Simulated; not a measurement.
# How long does full CI take for GaAs?

GaAs has 2 atoms, and is taken here with a charge of +1 and with spin multiplicity 4, which need not be its ground state. A run at the full CI/cc-pVDZ level (54 basis functions) took 12 s, on one NVIDIA H100 GPU and 2 threads of an AMD EPYC 7R13 (Zen 3).

Neighbour distances: Ga–As 2.33 Å. Single points, run with an electronic-structure code.

| Method | Basis | Energy (hartree) | Correlation energy (hartree) | Wall time | Hardware | Notes |
| --- | --- | --- | --- | --- | --- | --- |
| PBE | cc-pVTZ (86 functions) | −4159.86008 | – | 3.1 s | 1 thread, Arm Neoverse V1 | unrestricted |
| r²SCAN | cc-pVTZ (86 functions) | −4160.46110 | – | 7.5 s | 1 thread, Arm Neoverse V1 | unrestricted; also forces |
| HF | cc-pVTZ (86 functions) | −4157.28002 | – | 2.0 s | 1 thread, Arm Neoverse V1 | unrestricted |
| B3LYP | cc-pVTZ (86 functions) | −4160.57734 | – | 3.8 s | 1 thread, Arm Neoverse V1 | unrestricted |
| HSE06 | cc-pVTZ (86 functions) | −4159.96577 | – | 4.3 s | 1 thread, Arm Neoverse V1 | unrestricted |
| PBE0 | cc-pVTZ (86 functions) | −4159.96346 | – | 4.9 s | 1 thread, Arm Neoverse V1 | unrestricted; also forces |
| PBE-QIDH | cc-pVTZ (86 functions) | −4159.19444 | – | 5.5 s | 1 thread, Arm Neoverse V1 | 28 frozen orbitals; unrestricted |
| MP2 | 6-31G* (70 functions) | −4156.71719 | −0.08878 | 2.7 s | 1 thread, Arm Neoverse V1 | 28 frozen orbitals; unrestricted |
| RPA@PBE | cc-pVTZ (86 functions) | −4157.48252 | −0.23819 | 3.4 s | 1 thread, Arm Neoverse V1 | 28 frozen orbitals; unrestricted |
| MRCISD+Q(3,8) | cc-pVDZ (54 functions) | −4157.25628 | – | 29 s | 1 thread, Arm Neoverse V1 | frozen core; restricted open-shell |
| CCSD(T) | cc-pVTZ (86 functions) | −4157.41959 | −0.13957 | 13 s | 1 thread, Arm Neoverse V1 | 28 frozen orbitals; unrestricted; also forces |
| CCSDT | 6-31G (58 functions) | −4156.58945 | −0.06323 | 7.0 s | 1 thread, Arm Neoverse V1 | 28 frozen orbitals; unrestricted |
| CCSDT(Q) | cc-pVTZ (86 functions) | −4157.42095 | −0.14093 | 41 s | 1 thread, Arm Neoverse V1 | 28 frozen orbitals; unrestricted |
| CCSDTQ | cc-pVDZ (54 functions) | −4157.25545 | −0.11751 | 14 s | 1 × NVIDIA H100 + 2 threads, AMD EPYC 7R13 (Zen 3) | 28 frozen orbitals; unrestricted |
| full CI | cc-pVDZ (54 functions) | −4157.25478 | – | 12 s | 1 × NVIDIA H100 + 2 threads, AMD EPYC 7R13 (Zen 3) | 28 frozen orbitals; restricted open-shell |

No ratio to PBE/cc-pVTZ is drawn for the higher levels, because of different hardware or settings or searches for a lower state. CCSDT(Q)/cc-pVTZ lies 1.36 millihartree below CCSD(T)/cc-pVTZ. A busy host probably lengthened the runs of CCSDTQ/cc-pVDZ and full CI/cc-pVDZ.

The full CI/cc-pVDZ run was launched with `dft run in.yaml --threads 2 --pin off --events-out ev --progress --plain --max-ram 24576MiB --backend cuda --devices 0, --max-vram 18GiB`.

Each time is the wall time of a single run on a shared host, where other jobs can slow it. Other jobs may have used the GPU too. The program was a development build of December 2026, and later builds may differ in speed. Unless noted, its times include a search for a lower state from other starts. The results hold for the settings shown, and need not be converged.
